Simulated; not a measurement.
CH5BOS: results and run times by method

CH5BOS has 9 atoms, and is taken here as neutral and with spin multiplicity 1. A run at the CCSD(T)/def2-TZVPP level (205 basis functions) needed 38 s, on 4 threads of an Arm Neoverse V2.

Neighbour distances include: B–S 1.83 Å, B–O 1.36 Å, B–C 1.56 Å, S–H 1.34 Å. The geometry need not be a minimum. Single points, run with an electronic-structure code. Each one ran with 4 threads of an Arm Neoverse V2.

Method     Basis                       Energy (hartree)  Correlation energy (hartree)  HOMO–LUMO gap (eV)  Wall time  Notes
LDA        def2-TZVPP (205 functions)  −536.96382        –                             –                   0.70 s
PBE-D4     def2-TZVPP (205 functions)  −539.19951        –                             –                   1.1 s
B97M-V     def2-TZVPP (205 functions)  −539.43708        –                             –                   5.5 s
r²SCAN-D4  def2-TZVPP (205 functions)  −539.44214        –                             –                   2.5 s
HF         STO-3G (29 functions)       −531.79561        –                             –                   0.10 s
B3LYP-D4   def2-TZVPP (205 functions)  −539.58326        –                             –                   1.4 s
PBE0-D4    def2-TZVPP (205 functions)  −539.24642        –                             7.83                1.6 s
ωB97M-V    def2-TZVPP (205 functions)  −539.46340        –                             –                   4.5 s
B2PLYP     def2-TZVPP (205 functions)  −539.30626        –                             –                   2.9 s      8 frozen orbitals
MP2        def2-QZVPP (391 functions)  −538.79166        −0.74823                      –                   11 s       8 frozen orbitals
RPA@PBE    def2-TZVPP (205 functions)  −539.12881        −1.14700                      –                   3.3 s      8 frozen orbitals
CCSD(T)    def2-TZVPP (205 functions)  −538.78890        −0.76329                      –                   38 s       8 frozen orbitals

With matching settings and hardware, B2PLYP/def2-TZVPP took about 2.6 times as long as PBE-D4/def2-TZVPP, RPA@PBE/def2-TZVPP about 3.0 times and CCSD(T)/def2-TZVPP about 35 times. No ratio to PBE-D4/def2-TZVPP is drawn for MP2/def2-QZVPP, since the runs differ in settings.

The CCSD(T)/def2-TZVPP run was launched with:
    dft run in.yaml --threads 4 --pin off --events-out ev --progress --plain --max-ram 9574MiB

Times are wall-clock times, each measured once on a host shared with other jobs, which makes it rough. The program was a development build of December 2026, and later builds may differ in speed. Unless noted, its times include a search for a lower state from other starts. The results hold for the settings shown, and need not be converged.
